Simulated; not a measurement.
How long does r²SCAN take for Li2Au3Si2?

The system is a crystal of composition Li2Au3Si2. A run at the r²SCAN level (7 atoms, 6×8×6 k mesh) took 35 s, on 1 thread of an Intel Xeon 6975P-C (Granite Rapids). Every run below took under five minutes.

Cell: 7 atoms, space group P2/m, edges of 5.173, 4.175 and 5.528 Å, angles of 90°, 105.4° and 90°, 16.44 Å³ per atom. Single points with forces and stress, computed with an electronic-structure code. Settings: a 6×8×6 k mesh; no spin polarisation. Each run used 1 thread of an Intel Xeon 6975P-C (Granite Rapids).

Method  Basis        Gap (eV)  Pressure (GPa)  Largest force (eV/Å)  Wall time  Notes
PBE     PAW, 420 eV  none      0.0             0.006                 1.9 min    also bands on a path, DOS, Bader charges, populations and fields on a grid
r²SCAN  PAW, 500 eV  none      −2.3            0.088                 35 s

No ratio is drawn from the two times, since the runs differ in settings.

The r²SCAN run was launched with:
    dft run input.yaml --threads 1 --pin off --max-ram 2560MiB --backend cpu --events-out ev --progress --plain --runs-dir out

Each time is the wall time of a single run on a shared host, where other jobs can slow it. The times of the program are those of a development build of December 2026. Results belong to these settings; their convergence is not shown here.
